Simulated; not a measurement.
Timings for CH3NaZn: PBE, CCSD(T) and more

CH3NaZn has 6 atoms, and is taken here as neutral and with spin multiplicity 1. A run at the CCSD(T)/def2-TZVPP level (169 basis functions) needed 59 s, on 2 threads of an Arm Neoverse V1. Every run below took under a minute.

Neighbour distances include: Na–Zn 3.42 Å, Zn–C 1.89 Å, Na–C 2.32 Å, Zn–H 1.55 Å. Single points, run with an electronic-structure code. Settings: def2-TZVPP (169 functions). Each one ran with 2 threads of an Arm Neoverse V1.

Method     Energy (hartree)  Correlation energy (hartree)  HOMO–LUMO gap (eV)  Wall time  Notes
PBE-D4     −1981.13054       –                             –                   2.7 s
r²SCAN-D4  −1981.49542       –                             –                   5.5 s
B3LYP-D4   −1981.64241       –                             –                   3.8 s
PBE0-D4    −1981.16355       –                             3.24                3.9 s
ωB97M-V    −1981.42363       –                             –                   12 s
CCSD(T)    −1980.09780       −0.88517                      –                   59 s       11 frozen orbitals

At the same numerical settings on the same kind of machine, r²SCAN-D4 took about 2.1 times as long as PBE-D4, ωB97M-V about 4.5 times and CCSD(T) about 22 times.

The CCSD(T) run was launched with:
    dft run in.yaml --threads 2 --pin off --events-out ev --progress --plain --max-ram 4352MiB

Each time is the wall time of a single run on a host shared with other jobs, which makes it rough. The times of the program are those of a development build of December 2026. Unless noted, its times include a search for a lower state from other starts. Results belong to these settings; their convergence is not shown here.
